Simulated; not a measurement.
# C3H7PSi at 2 levels of theory: results, times and hardware

C3H7PSi (SMILES C[SiH](C)C#P) has 12 atoms, and is taken here as neutral and with spin multiplicity 3, which need not be its ground state. A run at the PBE0/def2-TZVPD level (260 basis functions) finished in 2.6 min, on 2 threads of an Intel Xeon Platinum 8488C (Sapphire Rapids).

Neighbour distances: C–P 1.55 Å, Si–C 1.86 to 1.89 Å, Si–H 1.49 Å, C–H 1.10 Å. Single point, computed with an electronic-structure code. Settings: def2-TZVPD (260 functions); unrestricted. PBE0 took 2.6 min on 2 threads of an Intel Xeon Platinum 8488C (Sapphire Rapids). Result: energy −748.90038 hartree.

Another geometry was used too. Neighbour distances: C–P 1.56 Å, Si–C 1.85 to 1.90 Å, Si–H 1.47 Å, C–H 1.09 Å. Single point, run with an electronic-structure code. Settings: def2-SVP (113 functions); unrestricted; no search from other starts. r²SCAN-D4 took 16 s on 2 threads of an Intel Xeon Platinum 8488C (Sapphire Rapids). Result: energy −748.82437 hartree.

The PBE0/def2-TZVPD run was launched with `dft run input.yaml --threads 2 --pin off --max-ram 4350MiB --events-out events.jsonl --progress --plain --runs-dir runs`.

Times are wall-clock times, each measured once on a shared host, where other jobs can slow it. The times of the program are those of a development build of December 2026. Unless noted, its times include a search for a lower state from other starts. Results belong to these settings; their convergence is not shown here.
